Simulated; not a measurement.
Hg3GeO at 2 levels of theory: results, times and hardware

The system is a crystal of composition Hg3GeO. A run at the r²SCAN level (5 atoms, 10×10×4 k mesh) took 31 s, on 1 thread of an Intel Xeon at 2.7 GHz.

Cell: 5 atoms, space group P4/mmm, edges of 3.141, 3.141 and 11.006 Å, angles of 90°, 21.72 Å³ per atom. Single points with forces and stress, run with an electronic-structure code. Settings: a 10×10×4 k mesh; no spin polarisation. Each one ran with 1 thread of an Intel Xeon at 2.7 GHz.

Method  Basis        Gap (eV)  Pressure (GPa)  Largest force (eV/Å)  Wall time  Notes
PBE     PAW, 420 eV  none      0.0             0.001                 75 s       also bands on a path, DOS, Bader charges, populations and fields on a grid
r²SCAN  PAW, 500 eV  none      −2.3            0.077                 31 s

No ratio is drawn from the two times, since the runs differ in settings.

The r²SCAN run was launched with:
    dft run input.yaml --threads 1 --pin off --max-ram 2560MiB --backend cpu --events-out ev --progress --plain --runs-dir out

Times are wall-clock times, each measured once on a host shared with other jobs, which makes it rough. The program was a development build of December 2026, and later builds may differ in speed. Results belong to these settings; their convergence is not shown here.
